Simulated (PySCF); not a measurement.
# ZrSiH8O4: results and run times by method

ZrSiH8O4 has 14 atoms, and is taken here as neutral and with spin multiplicity 1. A run at the CCSD(T)/def2-SVP level (145 basis functions) finished in 3.5 min in PySCF, on 8 threads of an Arm Neoverse V2. Every run below took under five minutes.

Neighbour distances include: Zr–Si 3.10 Å, Zr–O 1.91 to 2.08 Å, Si–O 1.73 Å, Zr–H 2.34 Å. The geometry comes from a search for a transition state. Single points, run with PySCF 2.14.0. Settings: density fitting; core potential. Hardware for each run: 8 threads of an Arm Neoverse V2.

| Method | Basis | Energy (hartree) | Correlation energy (hartree) | HOMO–LUMO gap (eV) | Dipole (D) | Wall time | Notes |
| --- | --- | --- | --- | --- | --- | --- | --- |
| PBE-D4 | def2-TZVPP (334 functions) | −642.16276 | – | 5.08 | 2.82 | 20 s |  |
| SVWN5 | def2-TZVPP (334 functions) | −639.17789 | – | 4.93 | 2.76 | 18 s |  |
| r²SCAN-D4 | def2-TZVPP (334 functions) | −642.47090 | – | 5.58 | 2.82 | 47 s |  |
| B3LYP-D4 | def2-TZVPP (334 functions) | −642.67647 | – | 6.71 | 2.78 | 21 s |  |
| PBE0-D4 | def2-TZVPP (334 functions) | −642.15735 | – | 7.16 | 2.76 | 21 s |  |
| ωB97M-V | def2-TZVPP (334 functions) | −642.40207 | – | 10.24 | 2.83 | 67 s |  |
| PBE-QIDH | def2-TZVPP (334 functions) | −641.97003 | – | – | – | 21 s | 9 frozen orbitals |
| MP2 | def2-TZVPP (334 functions) | −641.41061 | −1.49945 | – | – | 9.0 s | 9 frozen orbitals |
| CCSD(T) | def2-SVP (145 functions) | −640.62833 | −1.21947 | – | – | 3.5 min | 9 frozen orbitals |

At the same numerical settings on the same kind of machine, ωB97M-V/def2-TZVPP took about 3.4 times as long as PBE-D4/def2-TZVPP, PBE-QIDH/def2-TZVPP about 1.1 times and MP2/def2-TZVPP about 0.46 times. A ratio under one can come from fewer iterations or a quieter host. No ratio to PBE-D4/def2-TZVPP is drawn for CCSD(T)/def2-SVP, since the runs differ in settings.

The CCSD(T)/def2-SVP run was launched with `python input.py`.

Each time is the wall time of a single run on a shared host, where other jobs can slow it. Results belong to these settings; their convergence is not shown here.
